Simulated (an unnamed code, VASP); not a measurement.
# Timings for Sc3S5: r²SCAN

The system is a periodic cell of composition Sc3S5. A run at the r²SCAN level (8 atoms, 12×12×12 k mesh) finished in 3.4 min in the unnamed code, on 1 thread of an Arm Neoverse V1.

Starting cell: 8 atoms, space group P1, edges of 3.780, 3.689 and 16.192 Å, angles of 83.4°, 83.2° and 59.6°, 24.11 Å³ per atom. Relaxation of cell and atoms, computed with VASP 6.6.1. Settings: plane waves to 500 eV with PAW (S, Sc_sv); a 6×6×6 k mesh; no spin polarisation; PBE. Result: relaxed volume 23.92 Å³/atom, no gap.

Another cell: 8 atoms, space group R-3m, edges of 15.883 Å, angles of 13.5°, 23.83 Å³ per atom. Single point with forces and stress, computed with the unnamed code. Settings: plane waves to 500 eV with PAW; a 12×12×12 k mesh; no spin polarisation. r²SCAN took 3.4 min on 1 thread of an Arm Neoverse V1. Result: no gap, pressure −0.6 GPa, largest force 0.092 eV/Å.

The r²SCAN run was launched with `dft run input.yaml --threads 1 --pin off --max-ram 2560MiB --backend cpu --events-out ev --progress --plain --runs-dir out`.

Each time is the wall time of a single run on a shared host, where other jobs can slow it. The unnamed code was a development build of December 2026, and later builds may differ in speed. The results hold for the settings shown, and need not be converged.
